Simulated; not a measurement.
# What PBE and CCSDT(Q) cost for AlSiS

AlSiS has 3 atoms, and is taken here with a charge of +1 and with spin multiplicity 5, which need not be its ground state. A run at the CCSDT(Q)/cc-pVTZ level (102 basis functions) needed 35 s, on one NVIDIA H100 GPU and 2 threads of an AMD EPYC 7R13 (Zen 3). Every run below took under a minute.

Neighbour distances: Si–S 2.21 Å, Al–S 2.22 Å, Al–Si 2.36 Å. Single points, run with an electronic-structure code. Settings: cc-pVTZ (102 functions); unrestricted.

| Method | Energy (hartree) | Correlation energy (hartree) | Wall time | Hardware | Notes |
| --- | --- | --- | --- | --- | --- |
| LDA | −926.17190 | – | 6.5 s | 1 × NVIDIA H100 + 2 threads, AMD EPYC 7R13 (Zen 3) |  |
| PBE | −929.29874 | – | 2.9 s | 1 × NVIDIA H100 + 2 threads, AMD EPYC 7R13 (Zen 3) |  |
| r²SCAN | −929.67488 | – | 4.2 s | 1 × NVIDIA H100 + 2 threads, AMD EPYC 7R13 (Zen 3) | also forces |
| HF | −928.08269 | – | 5.5 s | 1 thread, AMD EPYC 7R13 (Zen 3) |  |
| B3LYP | −929.79083 | – | 2.6 s | 1 × NVIDIA H100 + 2 threads, AMD EPYC 7R13 (Zen 3) |  |
| PBE0 | −929.37677 | – | 3.5 s | 1 × NVIDIA H100 + 2 threads, AMD EPYC 7R13 (Zen 3) | also forces |
| ωB97M-V | −929.68505 | – | 10 s | 1 × NVIDIA H100 + 2 threads, AMD EPYC 7R13 (Zen 3) | also forces |
| B2PLYP | −929.38179 | – | 5.5 s | 1 × NVIDIA H100 + 2 threads, AMD EPYC 7R13 (Zen 3) | 15 frozen orbitals |
| RPA@PBE | −928.54381 | −0.49753 | 10 s | 1 × NVIDIA H100 + 2 threads, AMD EPYC 7R13 (Zen 3) | 15 frozen orbitals |
| CCSD(T) | −928.38769 | −0.30497 | 15 s | 1 × NVIDIA H100 + 2 threads, AMD EPYC 7R13 (Zen 3) | 15 frozen orbitals; also forces |
| CCSDT(Q) | −928.39090 | −0.30817 | 35 s | 1 × NVIDIA H100 + 2 threads, AMD EPYC 7R13 (Zen 3) | 15 frozen orbitals |

No ratio to PBE is drawn for the higher levels, because of different settings or searches for a lower state. CCSDT(Q) lies 3.21 millihartree below CCSD(T).

The CCSDT(Q) run was launched with `dft run in.yaml --threads 2 --pin off --events-out ev --progress --plain --max-ram 24576MiB --backend cuda --devices 0, --max-vram 18GiB`.

Each time is the wall time of a single run on a host shared with other jobs, which makes it rough. Other jobs may have used the GPU too. The times of the program are those of a development build of December 2026. Unless noted, its times include a search for a lower state from other starts. Results belong to these settings; their convergence is not shown here.
